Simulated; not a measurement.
# What r²SCAN and CCSD(T) cost for C8H6Si

C8H6Si (SMILES C#CC1=CC=C(C#C)[SiH2]1) has 15 atoms, and is taken here as neutral and with spin multiplicity 1. A run at the CCSD(T)/def2-SVP level (160 basis functions) finished in 2.4 min, on 2 threads of an Intel Xeon at 2.5 GHz (Skylake/Cascade Lake).

Neighbour distances: Si–C 1.89 Å, C–C 1.22 to 1.45 Å, Si–H 1.49 Å, C–H 1.07 to 1.10 Å. Single points, run with an electronic-structure code. Each one ran with 2 threads of an Intel Xeon at 2.5 GHz (Skylake/Cascade Lake).

| Method | Basis | Energy (hartree) | Correlation energy (hartree) | Wall time | Notes |
| --- | --- | --- | --- | --- | --- |
| MP2 | def2-TZVPP (374 functions) | −596.66562 | −1.33854 | 63 s | 13 frozen orbitals |
| CCSD(T) | def2-SVP (160 functions) | −596.10342 | −1.21611 | 2.4 min | 13 frozen orbitals |

No ratio is drawn from the two times, since the runs differ in settings.

Another geometry was used too. Neighbour distances: Si–C 1.90 Å, C–C 1.20 to 1.44 Å, Si–H 1.46 Å, C–H 1.05 to 1.08 Å. Single point, run with an electronic-structure code. Settings: def2-SVP (160 functions); no search from other starts. r²SCAN-D4 took 7.2 s on 2 threads of an Intel Xeon at 2.5 GHz (Skylake/Cascade Lake). Result: energy −597.25488 hartree, HOMO–LUMO gap 2.39 eV.

The CCSD(T)/def2-SVP run was launched with `dft run input.yaml --threads 2 --pin off --max-ram 5220MiB --events-out events.jsonl --progress --plain --runs-dir runs`.

Each time is the wall time of a single run on a shared host, where other jobs can slow it. The program was a development build of December 2026, and later builds may differ in speed. Unless noted, its times include a search for a lower state from other starts. The results hold for the settings shown, and need not be converged.
